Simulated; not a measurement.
# SnSi15C16 at 3 levels of theory: results, times and hardware

The system is a supercell of composition SnSi15C16. A run at the HSE06 level (32 atoms, 1×1×1 shifted k mesh) needed 38 s, on one NVIDIA H100 GPU and 2 threads of an AMD EPYC 7R13 (Zen 3), building on an earlier run.

Cell: 32 atoms, edges of 7.586 Å, angles of 109.5°, 10.50 Å³ per atom. Single points with forces, computed with an electronic-structure code. Settings: a 1×1×1 shifted k mesh; no spin polarisation. Each one ran with one NVIDIA H100 GPU and 2 threads of an AMD EPYC 7R13 (Zen 3).
- PBE (plane waves to 550 eV with PAW (an earlier set)): 11 s; gap 3.88 eV, largest force 0.002 eV/Å
- r²SCAN (plane waves to 500 eV with PAW (an earlier set)): 14 s; gap 4.34 eV, largest force 0.079 eV/Å
- HSE06 (plane waves to 420 eV with PAW (an earlier set); started from an earlier run; also populations and analysis of states): 38 s; largest force 0.137 eV/Å

No ratio to PBE is drawn for r²SCAN or HSE06, since the runs differ in settings. At one k point in this cell, the results of HSE06 may be off.

Times are wall-clock times, each measured once on a host shared with other jobs, which makes it rough. Other jobs may have used the GPU too. The times of the program are those of a development build of December 2026. Gaps lie between the cell's highest filled and lowest empty level on the k mesh. The 1×1×1 mesh is coarse, and a denser one would cost more. The results hold for the settings shown, and need not be converged.
